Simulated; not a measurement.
What PBE and PBE0 cost for Pt3Pd

Pt3Pd has 4 atoms, and is taken here with a charge of +1 and with spin multiplicity 2. A run at the PBE0-D4/def2-TZVP level (160 basis functions) took 18 s, on 4 threads of an AMD EPYC 7B13 (Zen 3), building on an earlier run. Every run below took under a minute.

Neighbour distances: Pt–Pt 2.45 to 2.52 Å, Pt–Pd 2.63 Å. Single points, computed with an electronic-structure code. Settings: def2-TZVP (160 functions); unrestricted; no search from other starts; core potential; started from an earlier run. Each run used 4 threads of an AMD EPYC 7B13 (Zen 3).

Method     Energy (hartree)  Wall time
PBE-D4     −485.87352        12 s
r²SCAN-D4  −485.89280        24 s
PBE0-D4    −485.63937        18 s

No ratio to PBE-D4 is drawn for r²SCAN-D4 or PBE0-D4, because of a start from an earlier run. ⟨S²⟩ of the unrestricted determinant reaches 1.24, against 0.75 for a pure spin state.

The PBE0-D4 run was launched with:
    dft run in.yaml --threads 4 --pin off --events-out ev --progress --plain --max-ram 3916MiB

Each time is the wall time of a single run on a shared host, where other jobs can slow it. The times of the program are those of a development build of December 2026. Results belong to these settings; their convergence is not shown here.
